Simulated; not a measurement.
# What PBE and CCSD(T) cost for MgSi3

MgSi3 has 4 atoms, and is taken here with a charge of +1 and with spin multiplicity 2. A run at the CCSD(T)/def2-TZVPP level (158 basis functions) needed 70 s, on 4 threads of an Arm Neoverse V1, building on an earlier run.

Neighbour distances: Si–Si 2.24 to 2.65 Å, Mg–Si 2.57 Å. Single points, run with an electronic-structure code. Settings: unrestricted; no search from other starts; started from an earlier run. Each run used 4 threads of an Arm Neoverse V1.

| Method | Basis | Energy (hartree) | Correlation energy (hartree) | Wall time | Notes |
| --- | --- | --- | --- | --- | --- |
| PBE-D4 | def2-TZVP (143 functions) | −1067.69906 | – | 6.5 s |  |
| r²SCAN-D4 | def2-TZVP (143 functions) | −1068.13653 | – | 9.5 s |  |
| PBE0-D4 | def2-TZVP (143 functions) | −1067.77940 | – | 8.5 s |  |
| CCSD(T) | def2-TZVPP (158 functions) | −1066.63466 | −0.54489 | 70 s | 16 frozen orbitals |

No ratio to PBE-D4/def2-TZVP is drawn for r²SCAN-D4/def2-TZVP, PBE0-D4/def2-TZVP or CCSD(T)/def2-TZVPP, because of different settings or a start from an earlier run. ⟨S²⟩ of the unrestricted determinant reaches 1.08, against 0.75 for a pure spin state. The T1 diagnostic reaches 0.053, so coupled cluster is less dependable here than usual.

The CCSD(T)/def2-TZVPP run was launched with `dft run in.yaml --threads 4 --pin off --events-out ev --progress --plain --max-ram 3916MiB`.

Times are wall-clock times, each measured once on a shared host, where other jobs can slow it. The program was a development build of December 2026, and later builds may differ in speed. Results belong to these settings; their convergence is not shown here.
